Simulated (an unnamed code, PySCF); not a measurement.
# Timings for C3H6Cl2: PBE, CCSD(T) and more

C3H6Cl2 (SMILES CC(Cl)CCl) has 11 atoms, and is taken here as neutral and with spin multiplicity 1. A run at the CCSD(T)/def2-TZVPP level (261 basis functions) finished in 88 s in the unnamed code, on 4 threads of an Intel Xeon Platinum 8488C (Sapphire Rapids).

Neighbour distances: C–Cl 1.78 to 1.80 Å, C–C 1.51 Å, C–H 1.09 Å. Single points, computed with the unnamed code. Each one ran with 4 threads of an Intel Xeon Platinum 8488C (Sapphire Rapids).

| Method | Basis | Energy (hartree) | Correlation energy (hartree) | HOMO–LUMO gap (eV) | Dipole (D) | Wall time | Notes |
| --- | --- | --- | --- | --- | --- | --- | --- |
| LDA | def2-TZVPP (261 functions) | −1034.32358 | – | 6.20 | – | 1.1 s |  |
| revPBE-D4 | def2-TZVPP (261 functions) | −1038.23611 | – | 6.31 | – | 1.6 s |  |
| B97M-V | def2-TZVPP (261 functions) | −1038.17759 | – | 7.12 | – | 6.0 s |  |
| r²SCAN-D4 | def2-TZVPP (261 functions) | −1038.28015 | – | 6.87 | 0.55 | 3.4 s | also forces |
| BHLYP-D4 | def2-TZVPP (261 functions) | −1038.34513 | – | 11.38 | – | 2.6 s |  |
| HSE06-D4 | def2-TZVPP (261 functions) | −1037.95030 | – | 8.05 | – | 3.0 s |  |
| PBE0-D4 | def2-TZVPP (261 functions) | −1037.97369 | – | 8.84 | – | 2.5 s |  |
| PBE-QIDH | def2-TZVPP (261 functions) | −1037.78497 | – | – | – | 6.0 s | 13 frozen orbitals |
| MP2 | def2-QZVPP (491 functions) | −1037.17960 | −0.97596 | – | – | 18 s | 13 frozen orbitals |
| RPA@PBE | def2-TZVPP (261 functions) | −1037.61696 | −1.49717 | – | – | 3.8 s | 13 frozen orbitals |
| CCSD(T) | def2-TZVPP (261 functions) | −1037.17604 | −1.00330 | – | – | 88 s | 13 frozen orbitals |

At the same numerical settings on the same kind of machine, PBE-QIDH/def2-TZVPP took about 5.7 times as long as LDA/def2-TZVPP, RPA@PBE/def2-TZVPP about 3.6 times and CCSD(T)/def2-TZVPP about 84 times. No ratio to LDA/def2-TZVPP is drawn for r²SCAN-D4/def2-TZVPP or MP2/def2-QZVPP, since the runs differ in settings.

Another geometry was used too. Neighbour distances: C–Cl 1.78 to 1.80 Å, C–C 1.51 to 1.52 Å, C–H 1.10 Å. Single points, run with PySCF 2.14.0 (with in-house routines). Settings: def2-TZVP (203 functions); density fitting. Each one ran with 1 thread of an Arm Neoverse V2.

| Method | Energy (hartree) | HOMO–LUMO gap (eV) | Dipole (D) |
| --- | --- | --- | --- |
| PBE | −1037.86604 | 6.33 | 2.64 |
| r²SCAN | −1038.27314 | 6.94 | 2.80 |
| HSE06 | −1038.00668 | 8.07 | 2.76 |

The CCSD(T)/def2-TZVPP run was launched with `dft run in.yaml --threads 4 --pin off --events-out ev --progress --plain --max-ram 10444MiB`.

Times are wall-clock times, each measured once on a host shared with other jobs, which makes it rough. The times of the unnamed code are those of a development build of December 2026. Unless noted, its times include a search for a lower state from other starts. Results belong to these settings; their convergence is not shown here.
